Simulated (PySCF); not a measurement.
# DyN2H4 at 2 levels of theory: results, times and hardware

DyN2H4 has 7 atoms, and is taken here as neutral and with spin multiplicity 1. A run at the M06-L level (79 basis functions) needed 5.4 s in PySCF, on 2 threads of an Arm Neoverse V1, building on an earlier run. Every run below took under ten seconds.

Neighbour distances: Dy–N 2.27 Å, N–H 1.02 Å. Single points with forces, run with PySCF 2.14.0. Settings: Dy lcecp-0-SVP with ECP56, N def2-SVP, H def2-SVP (79 functions); density fitting; 10 f electrons in the core, outside the multiplicity; started from an earlier run. Each run used 2 threads of an Arm Neoverse V1.
- M06-L: 5.4 s; energy −142.76907 hartree, HOMO–LUMO gap 2.52 eV, dipole 5.13 D
- TPSS: 5.2 s; energy −142.79226 hartree, HOMO–LUMO gap 2.01 eV, dipole 4.77 D

No cost ratio is given, because of a start from an earlier run.

The M06-L run was launched with `OMP_NUM_THREADS=2 python run.py`.

Times are wall-clock times, each measured once on a host shared with other jobs, which makes it rough. The results hold for the settings shown, and need not be converged.
